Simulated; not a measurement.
# BrClF at 2 levels of theory: results, times and hardware

BrClF has 3 atoms, and is taken here with a charge of −1 and with spin multiplicity 1. A run at the PBE0-D4/def2-SVPD level (91 basis functions) finished in 1.1 s, on 1 thread of an AMD EPYC 9R45 (Zen 5). Every run below took under ten seconds.

Neighbour distances: Br–Cl 2.00 Å. No bond of normal length joins F and BrCl, which come within 2.38 Å. Single points with forces, run with an electronic-structure code.

| Method | Basis | Energy (hartree) | Wall time | Hardware |
| --- | --- | --- | --- | --- |
| PBE-D4 | def2-TZVPD (143 functions) | −3133.61924 | 5.2 s | 1 thread, Arm Neoverse N1 |
| PBE0-D4 | def2-SVPD (91 functions) | −3133.14347 | 1.1 s | 1 thread, AMD EPYC 9R45 (Zen 5) |

No ratio is drawn from the two times, since the runs differ in hardware and settings.

The PBE0-D4/def2-SVPD run was launched with `dft run input.yaml --threads 1 --pin off --max-ram 2560MiB --backend cpu --events-out ev --progress --plain --runs-dir out`.

Each time is the wall time of a single run on a host shared with other jobs, which makes it rough. The times of the program are those of a development build of December 2026. Unless noted, its times include a search for a lower state from other starts. The results hold for the settings shown, and need not be converged.
